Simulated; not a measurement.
How long does CCSD(T) take for C3H8Cl3NZr?

C3H8Cl3NZr has 16 atoms, and is taken here with a charge of +1 and with spin multiplicity 2. A run at the CCSD(T)/def2-TZVPP level (418 basis functions) needed 5.4 min, on one NVIDIA H100 GPU and 4 threads of an AMD EPYC 7R13 (Zen 3). Every run below took under ten minutes.

Neighbour distances include: Zr–Cl 2.34 to 2.35 Å, Zr–N 1.99 Å, C–N 1.46 Å, C–C 1.52 Å. Single points, run with an electronic-structure code. Settings: unrestricted; core potential. Hardware for each run: one NVIDIA H100 GPU and 4 threads of an AMD EPYC 7R13 (Zen 3).

Method     Basis                       Energy (hartree)  Correlation energy (hartree)  Wall time  Notes
PBE-D4     def2-TZVPP (418 functions)  −1600.85276       –                             10 s
r²SCAN-D4  def2-TZVPP (418 functions)  −1601.45753       –                             8.5 s
B3LYP-D4   def2-TZVPP (418 functions)  −1601.70473       –                             5.5 s
PBE0-D4    def2-TZVPP (418 functions)  −1600.94983       –                             8.0 s
ωB97M-V    def2-TZVPP (418 functions)  −1601.36526       –                             8.0 s
B2PLYP     def2-TZVPP (418 functions)  −1600.97814       –                             7.0 s      19 frozen orbitals
MP2        def2-QZVPP (759 functions)  −1599.65126       −1.75391                      18 s       19 frozen orbitals
CCSD(T)    def2-TZVPP (418 functions)  −1599.60908       −1.76281                      5.4 min    19 frozen orbitals

No ratio to PBE-D4/def2-TZVPP is drawn for the higher levels, because of different settings or searches for a lower state.

The CCSD(T)/def2-TZVPP run was launched with:
    dft run in.yaml --threads 4 --pin off --events-out ev --progress --plain --max-ram 66560MiB --backend cuda --devices 0, --max-vram 37GiB

Each time is the wall time of a single run on a shared host, where other jobs can slow it. Other jobs may have used the GPU too. The times of the program are those of a development build of December 2026. Unless noted, its times include a search for a lower state from other starts. Results belong to these settings; their convergence is not shown here.
